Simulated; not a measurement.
# What PBE and CCSD(T) cost for C2H6F2OSi

C2H6F2OSi (SMILES OC(F)([SiH3])CF) has 12 atoms, and is taken here as neutral and with spin multiplicity 1. A run at the CCSD(T)/def2-TZVPP level (281 basis functions) finished in 6.1 min, on 4 threads of an Arm Neoverse V2. Every run below took under ten minutes.

Neighbour distances include: Si–C 1.92 Å, C–F 1.39 to 1.40 Å, C–O 1.37 Å, C–C 1.51 Å. Single points, computed with an electronic-structure code. Each run used 4 threads of an Arm Neoverse V2.

| Method | Basis | Energy (hartree) | Correlation energy (hartree) | HOMO–LUMO gap (eV) | Dipole (D) | Wall time | Notes |
| --- | --- | --- | --- | --- | --- | --- | --- |
| PBE-D4 | def2-TZVPP (281 functions) | −643.85295 | – | 6.59 | 1.78 | 2.9 s | also forces |
| r²SCAN-D4 | def2-TZVPP (281 functions) | −644.17953 | – | 7.31 | 1.88 | 6.0 s | also forces |
| PBE0-D4 | def2-TZVPP (281 functions) | −643.88901 | – | 9.07 | – | 3.6 s |  |
| ωB97M-V | def2-TZVPP (281 functions) | −644.23821 | – | 12.99 | 1.99 | 13 s | also forces |
| ωB97X-V | def2-TZVPP (281 functions) | −644.21344 | – | 13.45 | – | 9.0 s |  |
| B2PLYP | def2-TZVPP (281 functions) | −644.02136 | – | – | – | 6.5 s | 10 frozen orbitals |
| MP2 | def2-QZVPP (535 functions) | −643.36899 | −1.29738 | – | – | 29 s | 10 frozen orbitals |
| CCSD(T) | def2-TZVPP (281 functions) | −643.32637 | −1.27936 | – | – | 6.1 min | 10 frozen orbitals |

With matching settings and hardware, r²SCAN-D4/def2-TZVPP took about 2.1 times as long as PBE-D4/def2-TZVPP, and ωB97M-V/def2-TZVPP about 4.3 times. No ratio to PBE-D4/def2-TZVPP is drawn for the other higher levels, since the runs differ in settings.

The CCSD(T)/def2-TZVPP run was launched with `dft run in.yaml --threads 4 --pin off --events-out ev --progress --plain --max-ram 10444MiB`.

Times are wall-clock times, each measured once on a shared host, where other jobs can slow it. The times of the program are those of a development build of December 2026. Unless noted, its times include a search for a lower state from other starts. Results belong to these settings; their convergence is not shown here.
